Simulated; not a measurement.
CH7N2OY at 2 levels of theory: results, times and hardware

CH7N2OY has 12 atoms, and is taken here as neutral and with spin multiplicity 3, which need not be its ground state. A run at the PBE0/def2-TZVPD level (254 basis functions) finished in 45 s, on 2 threads of an Intel Xeon Platinum 8375C (Ice Lake).

Neighbour distances include: Y–O 2.03 Å, Y–N 2.15 Å, C–O 1.38 Å, N–H 1.02 Å. Single point, run with an electronic-structure code. Settings: def2-TZVPD (254 functions); unrestricted; core potential. PBE0 took 45 s on 2 threads of an Intel Xeon Platinum 8375C (Ice Lake). Result: energy −265.18235 hartree.

Another geometry was used too. Neighbour distances include: Y–O 2.03 Å, Y–N 2.16 Å, C–O 1.38 Å, N–H 1.01 Å. Single point with forces, run with an electronic-structure code. Settings: def2-SVPD (173 functions); unrestricted; core potential. BLYP took 72 s on 4 threads of an AMD EPYC. Result: energy −265.11208 hartree, dipole 1.18 D.

The PBE0/def2-TZVPD run was launched with:
    dft run input.yaml --threads 2 --pin off --max-ram 5220MiB --events-out events.jsonl --progress --plain --runs-dir runs

Each time is the wall time of a single run on a shared host, where other jobs can slow it. The program was a development build of December 2026, and later builds may differ in speed. Unless noted, its times include a search for a lower state from other starts. The results hold for the settings shown, and need not be converged.
